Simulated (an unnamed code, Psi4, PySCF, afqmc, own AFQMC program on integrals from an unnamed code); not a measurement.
# CH3: results and run times by method

CH3 has 4 atoms, and is taken here as neutral and with spin multiplicity 4, which need not be its ground state. A run at the CCSDT(Q)/cc-pVTZ level (72 basis functions) finished in 3.2 min in the unnamed code, on 1 thread of an Arm Neoverse N1.

Neighbour distances: C–H 1.08 Å. Single points, run with the unnamed code.

| Method | Basis | Energy (hartree) | Correlation energy (hartree) | Wall time | Hardware | Notes |
| --- | --- | --- | --- | --- | --- | --- |
| BLYP | cc-pVTZ (72 functions) | −39.42859 | – | 6.0 s | 1 thread, Arm Neoverse N1 | unrestricted |
| PBE | cc-pVTZ (72 functions) | −39.39105 | – | 4.8 s | 1 thread, Arm Neoverse N1 | unrestricted |
| B97M-V | cc-pVTZ (72 functions) | −39.44275 | – | 29 s | 1 thread, Arm Neoverse N1 | unrestricted |
| r²SCAN | cc-pVTZ (72 functions) | −39.42543 | – | 12 s | 1 thread, Arm Neoverse N1 | unrestricted |
| HF | cc-pVTZ (72 functions) | −39.18484 | – | 0.97 s | 1 thread, Arm Neoverse N1 | unrestricted |
| B3LYP | cc-pVTZ (72 functions) | −39.45241 | – | 4.7 s | 1 thread, Arm Neoverse N1 | unrestricted |
| PBE0 | cc-pVTZ (72 functions) | −39.39430 | – | 4.4 s | 1 thread, Arm Neoverse N1 | unrestricted |
| ωB97M-V | cc-pVTZ (72 functions) | −39.40233 | – | 25 s | 1 thread, Arm Neoverse N1 | unrestricted |
| B2PLYP | cc-pVTZ (72 functions) | −39.39878 | – | 13 s | 1 thread, Arm Neoverse N1 | 1 frozen orbital; unrestricted |
| RPA@PBE | cc-pVTZ (72 functions) | −39.46524 | −0.29761 | 14 s | 1 thread, Arm Neoverse N1 | 1 frozen orbital; unrestricted |
| CCSD(T) | cc-pVTZ (72 functions) | −39.34844 | −0.16360 | 19 s | 1 thread, Arm Neoverse N1 | 1 frozen orbital; unrestricted |
| CCSD(T) | def2-QZVPPD (162 functions) | −39.37738 | −0.16959 | 35 s | 1 × NVIDIA H100 + 1 thread, AMD EPYC 7R13 (Zen 3) | 1 frozen orbital; unrestricted |
| CCSDT(Q) | cc-pVTZ (72 functions) | −39.35096 | −0.16612 | 3.2 min | 1 thread, Arm Neoverse N1 | 1 frozen orbital; unrestricted |
| CCSDTQ | cc-pVDZ (29 functions) | −39.29780 | −0.13814 | 16 s | 1 × NVIDIA H100 + 2 threads, AMD EPYC 7R13 (Zen 3) | 1 frozen orbital; unrestricted |
| full CI | 6-31G (15 functions) | −39.20385 | – | 1.2 s | 1 thread, Arm Neoverse V1 | 1 frozen orbital; restricted open-shell |

No ratio to PBE/cc-pVTZ is drawn for the higher levels, because of different hardware or settings or searches for a lower state. CCSDT(Q)/cc-pVTZ lies 2.52 millihartree below CCSD(T)/cc-pVTZ. The T1 diagnostic reaches 0.080, so coupled cluster is less dependable here than usual.

The geometry is the same as above. Single point, run with afqmc (an in-house AFQMC program). Settings: aug-cc-pVTZ (115 functions); unrestricted; 7 correlated electrons; integrals made beforehand. AFQMC/CISD (phaseless, with the CISD trial state; statistical error 0.15 millihartree) result: energy −39.37199 hartree.

Neighbour distances: C–H 1.08 Å. Single points, computed with Psi4 1.11. Settings: cc-pVTZ (72 functions); unrestricted.

| Method | Energy (hartree) | Correlation energy (hartree) | Dipole (D) | Notes |
| --- | --- | --- | --- | --- |
| PBE | −39.38981 | – | 0.67 |  |
| M06-L | −39.42716 | – | 1.33 | also forces |
| HF | −39.18487 | – | 3.26 | also forces |
| HSE06 | −39.39938 | – | 1.41 | also forces |
| B2PLYP | −39.39881 | – | – | 1 frozen orbital |
| MP2 | −39.31823 | −0.13336 | – | 1 frozen orbital |
| MP3 | −39.33578 | −0.15091 | – | 1 frozen orbital |
| CCSD(T) | −39.34847 | −0.16360 | – | 1 frozen orbital |

MP2 gives 82 % of the correlation energy of CCSD(T). The T1 diagnostic reaches 0.076, so coupled cluster is less dependable here than usual.

The geometry is the same as just above. Single points, computed with PySCF 2.14.0. Settings: cc-pVTZ (72 functions); unrestricted. Hardware for each run: 1 thread of an Arm Neoverse V2.

| Method | Energy (hartree) | Correlation energy (hartree) | Dipole (D) | Notes |
| --- | --- | --- | --- | --- |
| PBE | −39.39108 | – | 1.10 |  |
| r²SCAN | −39.42546 | – | 1.16 |  |
| B3LYP | −39.45244 | – | 1.13 |  |
| B2PLYP | −39.39881 | – | – | 1 frozen orbital |
| CCSD(T) | −39.34847 | −0.16360 | – | 1 frozen orbital |

The T1 diagnostic reaches 0.054, so coupled cluster is less dependable here than usual.

The CCSDT(Q)/cc-pVTZ run was launched with `dft run in.yaml --threads 1 --pin off --events-out ev --progress --plain --max-ram 2393MiB`.

Each time is the wall time of a single run on a host shared with other jobs, which makes it rough. Other jobs may have used the GPU too. The times of the unnamed code are those of a development build of December 2026. Unless noted, its times include a search for a lower state from other starts. The results hold for the settings shown, and need not be converged.
